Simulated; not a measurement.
# Bi6Te: results and run times by method

The system is a periodic cell of composition Bi6Te. A run at the r²SCAN level (7 atoms, 8×8×4 k mesh) took 5.8 min, on 1 thread of an AMD EPYC 9R45 (Zen 5). Every run below took under ten minutes.

Cell: 7 atoms, edges of 4.572, 4.648 and 13.694 Å, angles of 86.5°, 80.6° and 60.8°, 35.78 Å³ per atom. Single points with forces and stress, computed with an electronic-structure code. Settings: no spin polarisation. Hardware for each run: 1 thread of an AMD EPYC 9R45 (Zen 5).
- PBE (plane waves to 420 eV with PAW; 6×6×2 mesh): 15 s; no gap, pressure 0.0 GPa, largest force 0.024 eV/Å
- r²SCAN (plane waves to 500 eV with PAW; 8×8×4 mesh; also bands on a path, DOS, Bader charges, populations and fields on a grid): 5.8 min; no gap, pressure −0.9 GPa, largest force 0.141 eV/Å

No cost ratio is given, since the runs differ in settings.

The r²SCAN run was launched with `dft run input.yaml --threads 1 --pin off --max-ram 2560MiB --backend cpu --events-out ev --progress --plain --runs-dir out`.

Each time is the wall time of a single run on a shared host, where other jobs can slow it. The times of the program are those of a development build of December 2026. Results belong to these settings; their convergence is not shown here.
